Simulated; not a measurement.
Timings for C2H6MoOS2: HF and r²SCAN

C2H6MoOS2 has 12 atoms, and is taken here as neutral and with spin multiplicity 3, which need not be its ground state. A run at the r²SCAN-D4/def2-SVP level (139 basis functions) finished in 7.2 s, on 2 threads of an Intel Xeon Platinum 8488C (Sapphire Rapids). Every run below took under a minute.

Neighbour distances include: Mo–S 2.15 to 2.81 Å, Mo–O 2.23 Å, Mo–C 1.92 to 2.12 Å, S–O 1.50 Å. Single points, computed with an electronic-structure code. Settings: unrestricted. Each one ran with 2 threads of an Intel Xeon Platinum 8488C (Sapphire Rapids).

Method     Basis                     Energy (hartree)  Wall time  Notes
r²SCAN-D4  def2-SVP (139 functions)  −1019.00784       7.2 s      no search from other starts; core potential
HF         STO-3G (66 functions)     −4874.17765       34 s

No cost ratio is given, since the runs differ in settings. ⟨S²⟩ of the unrestricted determinant reaches 3.81, against 2.00 for a pure spin state.

The r²SCAN-D4/def2-SVP run was launched with:
    dft run input.yaml --threads 2 --pin off --max-ram 6090MiB --events-out events.jsonl --progress --plain --runs-dir runs

Each time is the wall time of a single run on a shared host, where other jobs can slow it. The times of the program are those of a development build of December 2026. Unless noted, its times include a search for a lower state from other starts. The results hold for the settings shown, and need not be converged.
